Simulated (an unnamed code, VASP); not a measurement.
# Ir22: results and run times by method

The system is an interface cell of composition Ir22. A relaxation of the atoms and part of the cell at the r²SCAN+rVV10 level (22 atoms, 16×6×5 k mesh) needed 15 min in the unnamed code, on 4 threads of an Intel Xeon 6975P-C (Granite Rapids).

Starting cell: 22 atoms, edges of 2.711, 8.133 and 14.868 Å, angles of 90°. Relaxation of the atoms and part of the cell, computed with the unnamed code. Further output: fields on a grid. Settings: plane waves to 500 eV with PAW (an earlier set); a 16×6×5 k mesh; no spin polarisation. r²SCAN+rVV10 took 15 min on 4 threads of an Intel Xeon 6975P-C (Granite Rapids). Result: no gap.

Another structure of this composition: 22 atoms, edges of 2.708, 8.125 and 14.827 Å, angles of 90°. Single point with forces, stress and fields on a grid, run with VASP 6.6.1. Settings: plane waves to 400 eV with PAW (Ir); a 9×4×3 k mesh; no spin polarisation; PBEsol. Result: no gap, largest force 0.041 eV/Å.

The r²SCAN+rVV10 run was launched with `dft run input.yaml --threads 4 --pin off --max-ram 12288MiB --backend cpu --events-out ev --progress --plain --runs-dir out`.

Times are wall-clock times, each measured once on a shared host, where other jobs can slow it. The unnamed code was a development build of December 2026, and later builds may differ in speed. Results belong to these settings; their convergence is not shown here.
